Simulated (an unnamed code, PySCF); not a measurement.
The cost of calculations on C5H7FSi

C5H7FSi (SMILES FC1=CC=CC1[SiH3]) has 14 atoms, and is taken here as neutral and with spin multiplicity 1. A run at the CCSD(T)/def2-SVP level (137 basis functions) took 79 s in the unnamed code, on 2 threads of an AMD EPYC (Zen 3).

Neighbour distances include: Si–C 1.92 Å, C–F 1.33 Å, C–C 1.35 to 1.50 Å, Si–H 1.49 Å. Single points, run with the unnamed code. Hardware for each run: 2 threads of an AMD EPYC (Zen 3).

Method   Basis                       Energy (hartree)  Correlation energy (hartree)  Wall time  Notes
MP2      def2-TZVPP (326 functions)  −583.03488        −1.17152                      37 s       11 frozen orbitals
CCSD(T)  def2-SVP (137 functions)    −582.46042        −1.03534                      79 s       11 frozen orbitals

No ratio is drawn from the two times, since the runs differ in settings.

Neighbour distances include: Si–C 1.92 Å, C–F 1.33 Å, C–C 1.35 to 1.50 Å, Si–H 1.49 Å. NMR calculation, computed with PySCF 2.14.0 (with in-house routines). Settings: pcSseg-1 (161 functions); density fitting; BHandHLYP. Result: mean C shielding 62.0 ppm, mean H shielding 26.76 ppm, HOMO–LUMO gap 7.68 eV.

Another geometry was used too. Neighbour distances include: Si–C 1.93 Å, C–F 1.35 Å, C–C 1.34 to 1.48 Å, Si–H 1.46 Å. Single point, run with the unnamed code. Settings: def2-SVP (137 functions); no search from other starts. r²SCAN-D4 took 6.3 s on 2 threads of an AMD EPYC (Zen 3). Result: energy −583.53813 hartree, HOMO–LUMO gap 4.18 eV.

The CCSD(T)/def2-SVP run was launched with:
    dft run input.yaml --threads 2 --pin off --max-ram 5220MiB --events-out events.jsonl --progress --plain --runs-dir runs

Each time is the wall time of a single run on a host shared with other jobs, which makes it rough. The unnamed code was a development build of December 2026, and later builds may differ in speed. Unless noted, its times include a search for a lower state from other starts. The results hold for the settings shown, and need not be converged.
